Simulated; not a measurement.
# Timings for CH8AlN2: r²SCAN, CCSD(T) and more

CH8AlN2 (SMILES C[NH2+][AlH][NH2]) has 12 atoms, and is taken here with a charge of +1 and with spin multiplicity 1. A run at the CCSD(T)/def2-SVP level (100 basis functions) needed 2.9 s, on 2 threads of an Intel Xeon 6975P-C (Granite Rapids).

Neighbour distances include: Al–N 1.74 to 1.98 Å, C–N 1.50 Å, Al–H 1.56 Å, N–H 1.02 to 1.03 Å. Single points, run with an electronic-structure code. Hardware for each run: 2 threads of an Intel Xeon 6975P-C (Granite Rapids).

| Method | Basis | Energy (hartree) | Correlation energy (hartree) | HOMO–LUMO gap (eV) | Wall time | Notes |
| --- | --- | --- | --- | --- | --- | --- |
| PBE0 | def2-TZVPD (226 functions) | −394.44966 | – | 6.96 | 3.6 s | also forces |
| MP2 | def2-TZVPP (247 functions) | −393.94691 | −0.68188 | – | 2.6 s | 8 frozen orbitals |
| CCSD(T) | def2-SVP (100 functions) | −393.62034 | −0.61659 | – | 2.9 s | 8 frozen orbitals |

No ratio to PBE0/def2-TZVPD is drawn for MP2/def2-TZVPP or CCSD(T)/def2-SVP, since the runs differ in settings.

Another geometry was used too. Neighbour distances include: Al–N 1.75 to 2.00 Å, C–N 1.49 Å, Al–H 1.51 Å, N–H 1.02 to 1.03 Å. Single point, run with an electronic-structure code. Settings: def2-SVP (100 functions); no search from other starts. r²SCAN-D4 took 0.84 s on 2 threads of an Intel Xeon 6975P-C (Granite Rapids). Result: energy −394.35912 hartree, HOMO–LUMO gap 4.74 eV.

The CCSD(T)/def2-SVP run was launched with `dft run input.yaml --threads 2 --pin off --max-ram 4350MiB --events-out events.jsonl --progress --plain --runs-dir runs`.

Each time is the wall time of a single run on a host shared with other jobs, which makes it rough. The times of the program are those of a development build of December 2026. Unless noted, its times include a search for a lower state from other starts. The results hold for the settings shown, and need not be converged.
